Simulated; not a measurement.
C5H6Cl2O: results and run times by method

C5H6Cl2O (SMILES C=C(O)C(Cl)C(=C)Cl) has 14 atoms, and is taken here as neutral and with spin multiplicity 1. A run at the r²SCAN-D4/def2-SVP level (150 basis functions) took 4.8 s, on 2 threads of an Arm Neoverse V1.

Neighbour distances include: C–Cl 1.73 to 1.80 Å, C–O 1.35 Å, C–C 1.32 to 1.52 Å, O–H 0.97 Å. Single points, run with an electronic-structure code. Hardware for each run: 2 threads of an Arm Neoverse V1.

Method     Basis                     Energy (hartree)  HOMO–LUMO gap (eV)  Wall time  Notes
r²SCAN-D4  def2-SVP (150 functions)  −1189.02162       4.31                4.8 s      no search from other starts
HF         STO-3G (54 functions)     −1173.42588       –                   0.42 s

No cost ratio is given, since the runs differ in settings.

The r²SCAN-D4/def2-SVP run was launched with:
    dft run input.yaml --threads 2 --pin off --max-ram 5220MiB --events-out events.jsonl --progress --plain --runs-dir runs

Times are wall-clock times, each measured once on a shared host, where other jobs can slow it. The program was a development build of December 2026, and later builds may differ in speed. Unless noted, its times include a search for a lower state from other starts. The results hold for the settings shown, and need not be converged.
